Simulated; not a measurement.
GaF3: results and run times by method

The system is a crystal of composition GaF3. A relaxation of cell and atoms at the r²SCAN level (8 atoms, 6×6×6 k mesh) took 1.7 min, on 1 thread of an Arm Neoverse V2. Every run below took under five minutes.

Starting cell: 8 atoms, space group R-3c, edges of 5.310 Å, angles of 57°, 12.33 Å³ per atom. Relaxations of cell and atoms, run with an electronic-structure code. Settings: a 6×6×6 k mesh; no spin polarisation.

Method  Basis        Relaxed volume (Å³/atom)  Gap (eV)  Wall time  Hardware
PBE     PAW, 420 eV  12.50                     4.70      58 s       1 thread, Arm Neoverse V1
r²SCAN  PAW, 500 eV  11.53                     6.23      1.7 min    1 thread, Arm Neoverse V2

No cost ratio is given, since the runs differ in hardware and settings.

The r²SCAN run was launched with:
    dft run input.yaml --threads 1 --pin off --max-ram 2560MiB --backend cpu --events-out ev --progress --plain --runs-dir out

Each time is the wall time of a single run on a shared host, where other jobs can slow it. The times of the program are those of a development build of December 2026. Gaps are read on the k mesh, which can miss the band edges. The results hold for the settings shown, and need not be converged.
